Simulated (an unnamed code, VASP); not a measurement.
# How long does r²SCAN take for BaTl2I4?

The system is a crystal of composition BaTl2I4. A relaxation of cell and atoms at the r²SCAN+rVV10 level (7 atoms, 4×6×4 k mesh) needed 4.4 min in the unnamed code, on 4 threads of an Arm Neoverse V1.

Starting cell: 7 atoms, space group P2/m, edges of 7.946, 4.953 and 8.637 Å, angles of 90°, 108.3° and 90°, 46.10 Å³ per atom. Relaxation of cell and atoms, computed with the unnamed code. Settings: plane waves to 500 eV with PAW; a 4×6×4 k mesh; no spin polarisation. r²SCAN+rVV10 took 4.4 min on 4 threads of an Arm Neoverse V1. Result: relaxed volume 46.63 Å³/atom, gap 2.83 eV.

The cell is the same as at the start above. Single point with forces and stress, computed with VASP 6.6.1. Settings: plane waves to 500 eV with PAW (Ba_sv, I, Tl_d); a 4×4×4 k mesh; no spin polarisation; PBEsol. Result: gap 2.42 eV, pressure 0.1 GPa, largest force 0.051 eV/Å.

The r²SCAN+rVV10 run was launched with `dft run input.yaml --threads 4 --pin off --max-ram 4608MiB --backend cpu --events-out ev --progress --plain --runs-dir out`.

Times are wall-clock times, each measured once on a host shared with other jobs, which makes it rough. The times of the unnamed code are those of a development build of December 2026. Gaps are read on the k mesh, which can miss the band edges. Results belong to these settings; their convergence is not shown here.
